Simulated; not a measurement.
# Timings for TaGe: PBE, B3LYP and more

The system is a crystal of composition TaGe. A relaxation of cell and atoms at the B3LYP level (2 atoms, 4×4×4 k mesh) took 25 s, on one NVIDIA H100 GPU and 2 threads of an AMD EPYC 7R13 (Zen 3). Every run below took under a minute.

Starting cell: 2 atoms, space group Pm-3m, edges of 3.310 Å, angles of 90°, 18.13 Å³ per atom. Relaxations of cell and atoms, computed with an electronic-structure code. Settings: plane waves to 420 eV with PAW; no spin polarisation.

| Method | k mesh | Relaxed volume (Å³/atom) | Gap (eV) | Wall time | Hardware | Notes |
| --- | --- | --- | --- | --- | --- | --- |
| PBE | 6×6×6 | 16.62 | none | 4.0 s | 1 thread, AMD EPYC 7B13 (Zen 3) |  |
| B3LYP | 4×4×4 | 17.03 | none | 25 s | 1 × NVIDIA H100 + 2 threads, AMD EPYC 7R13 (Zen 3) |  |
| PBE0 | 4×4×4 | 16.40 | none | 29 s | 1 × NVIDIA H100 + 2 threads, AMD EPYC 7R13 (Zen 3) | also fields on a grid |
| PBEsol0 | 4×4×4 | 16.02 | none | 33 s | 1 × NVIDIA H100 + 2 threads, AMD EPYC 7R13 (Zen 3) |  |

No ratio to PBE is drawn for B3LYP, PBE0 or PBEsol0, since the runs differ in hardware and settings.

Starting cell: 2 atoms, space group Pm-3m, edges of 2.974 Å, angles of 90°, 13.16 Å³ per atom. Relaxation of cell and atoms, computed with an electronic-structure code. Settings: plane waves to 500 eV with PAW; a 6×6×6 k mesh; no spin polarisation. r²SCAN took 10 s on 1 thread of an Arm Neoverse V1. Result: relaxed volume 16.30 Å³/atom, no gap.

The r²SCAN run was launched with `dft run input.yaml --threads 1 --pin off --max-ram 2560MiB --backend cpu --events-out ev --progress --plain --runs-dir out`.

Times are wall-clock times, each measured once on a shared host, where other jobs can slow it. Other jobs may have used the GPU too. The program was a development build of December 2026, and later builds may differ in speed. The 4×4×4 mesh is coarse, and a denser one would cost more. Results belong to these settings; their convergence is not shown here.
